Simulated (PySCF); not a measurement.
# C8H12 at 2 levels of theory: results, times and hardware

C8H12 (SMILES C=CC1C2CCCC12) has 20 atoms, and is taken here as neutral and with spin multiplicity 1. A TDDFT calculation at the PBE0/def2-SVPD level (256 basis functions) took 46 s in PySCF, on 1 thread of an Arm Neoverse V2. Every run below took under a minute.

Neighbour distances: C–C 1.32 to 1.54 Å, C–H 1.08 to 1.09 Å. TDDFT calculations with polarisability, computed with PySCF 2.14.0 (with in-house routines). Settings: density fitting. Each run used 1 thread of an Arm Neoverse V2.

| Method | Basis | Lowest singlet excitation (eV) | HOMO–LUMO gap (eV) | Wall time | Notes |
| --- | --- | --- | --- | --- | --- |
| B97-D | 6-311G** (216 functions) | 6.19 | 5.19 | 45 s | 6 singlets |
| PBE0 | def2-SVPD (256 functions) | 6.62 | 7.19 | 46 s | 6 singlets and 2 triplets |

No cost ratio is given, since the runs differ in settings.

Times are wall-clock times, each measured once on a shared host, where other jobs can slow it. The results hold for the settings shown, and need not be converged.
